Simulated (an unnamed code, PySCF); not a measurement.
# C2H8Si2 at 12 levels of theory: results, times and hardware

C2H8Si2 (SMILES [SiH3]C=C[SiH3]) has 12 atoms, and is taken here as neutral and with spin multiplicity 1. A run at the CCSD(T)/def2-QZVPP level (494 basis functions) finished in 1.9 min in the unnamed code, on one NVIDIA H100 GPU and 2 threads of an AMD EPYC 7R13 (Zen 3).

Neighbour distances: Si–C 1.86 Å, C–C 1.34 Å, Si–H 1.49 Å, C–H 1.09 Å. Single points, run with the unnamed code.

| Method | Basis | Energy (hartree) | Correlation energy (hartree) | HOMO–LUMO gap (eV) | Wall time | Hardware | Notes |
| --- | --- | --- | --- | --- | --- | --- | --- |
| LDA | def2-TZVPP (258 functions) | −656.90380 | – | 4.92 | 1.8 s | 2 threads, AMD EPYC 7R13 (Zen 3) |  |
| BLYP-D4 | def2-TZVPP (258 functions) | −659.98507 | – | 5.00 | 2.6 s | 2 threads, AMD EPYC 7R13 (Zen 3) |  |
| B97M-V | def2-TZVPP (258 functions) | −659.87514 | – | 5.41 | 9.0 s | 2 threads, AMD EPYC 7R13 (Zen 3) |  |
| r²SCAN-D4 | def2-TZVPP (258 functions) | −659.91486 | – | 5.38 | 6.0 s | 2 threads, AMD EPYC 7R13 (Zen 3) | also forces |
| HSE06-D4 | def2-TZVPP (258 functions) | −659.65815 | – | 6.29 | 4.6 s | 2 threads, AMD EPYC 7R13 (Zen 3) |  |
| LC-ωPBE | def2-TZVPP (258 functions) | −659.78241 | – | 12.03 | 3.4 s | 2 threads, AMD EPYC 7R13 (Zen 3) |  |
| PBE0-D4 | def2-TZVPP (258 functions) | −659.67739 | – | 7.07 | 3.9 s | 2 threads, AMD EPYC 7R13 (Zen 3) |  |
| B2PLYP | def2-TZVPP (258 functions) | −659.69993 | – | – | 7.5 s | 2 threads, AMD EPYC 7R13 (Zen 3) | 12 frozen orbitals |
| RPA@PBE | def2-TZVPP (258 functions) | −659.29476 | −1.06665 | – | 6.5 s | 2 threads, AMD EPYC 7R13 (Zen 3) | 12 frozen orbitals |
| CCSD(T) | def2-TZVPP (258 functions) | −658.94813 | −0.66520 | – | 9.5 s | 1 × NVIDIA H100 + 2 threads, AMD EPYC 7R13 (Zen 3) | 12 frozen orbitals |
| CCSD(T) | def2-QZVPP (494 functions) | −659.00317 | −0.69851 | – | 1.9 min | 1 × NVIDIA H100 + 2 threads, AMD EPYC 7R13 (Zen 3) | 12 frozen orbitals |

On like hardware and at like settings, PBE0-D4/def2-TZVPP took about 2.2 times as long as LDA/def2-TZVPP, B2PLYP/def2-TZVPP about 4.3 times and RPA@PBE/def2-TZVPP about 3.7 times. No ratio to LDA/def2-TZVPP is drawn for r²SCAN-D4/def2-TZVPP, CCSD(T)/def2-TZVPP or CCSD(T)/def2-QZVPP, since the runs differ in hardware or settings.

Another geometry was used too. Neighbour distances: Si–C 1.87 to 1.89 Å, C–C 1.35 Å, Si–H 1.49 to 1.50 Å, C–H 1.10 Å. NMR calculations, computed with PySCF 2.14.0 (with in-house routines). Settings: pcSseg-2 (270 functions); density fitting. Each one ran with 1 thread of an Arm Neoverse V1.

| Method | Mean C shielding (ppm) | Mean H shielding (ppm) | HOMO–LUMO gap (eV) |
| --- | --- | --- | --- |
| PBE | 22.3 | 26.08 | 4.76 |
| PBE0 | 25.6 | 26.22 | 6.78 |

The CCSD(T)/def2-QZVPP run was launched with `dft run in.yaml --threads 2 --pin off --events-out ev --progress --plain --max-ram 32768MiB --backend cuda --devices 0, --max-vram 18GiB`.

Times are wall-clock times, each measured once on a shared host, where other jobs can slow it. Other jobs may have used the GPU too. The unnamed code was a development build of December 2026, and later builds may differ in speed. Unless noted, its times include a search for a lower state from other starts. The results hold for the settings shown, and need not be converged.
